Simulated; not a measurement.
# How long does r²SCAN take for AlSnSiNH2?

AlSnSiNH2 has 6 atoms, and is taken here as neutral and with spin multiplicity 1. A run at the r²SCAN-D4/def2-SVP level (86 basis functions) needed 6.3 s, on 1 thread of an AMD EPYC (Zen 3). Every run below took under ten seconds.

Neighbour distances include: Al–Sn 2.66 Å, Sn–N 2.13 Å, Si–N 1.62 Å, Al–N 1.97 Å. Single points, computed with an electronic-structure code. Each one ran with 1 thread of an AMD EPYC (Zen 3).

| Method | Basis | Energy (hartree) | HOMO–LUMO gap (eV) | Wall time | Notes |
| --- | --- | --- | --- | --- | --- |
| r²SCAN-D4 | def2-SVP (86 functions) | −801.94338 | 1.03 | 6.3 s | no search from other starts; core potential |
| HF | STO-3G (52 functions) | −6542.74902 | – | 2.3 s |  |

No cost ratio is given, since the runs differ in settings.

The r²SCAN-D4/def2-SVP run was launched with `dft run input.yaml --threads 1 --pin off --max-ram 2610MiB --events-out events.jsonl --progress --plain --runs-dir runs`.

Each time is the wall time of a single run on a host shared with other jobs, which makes it rough. The program was a development build of December 2026, and later builds may differ in speed. Unless noted, its times include a search for a lower state from other starts. Results belong to these settings; their convergence is not shown here.
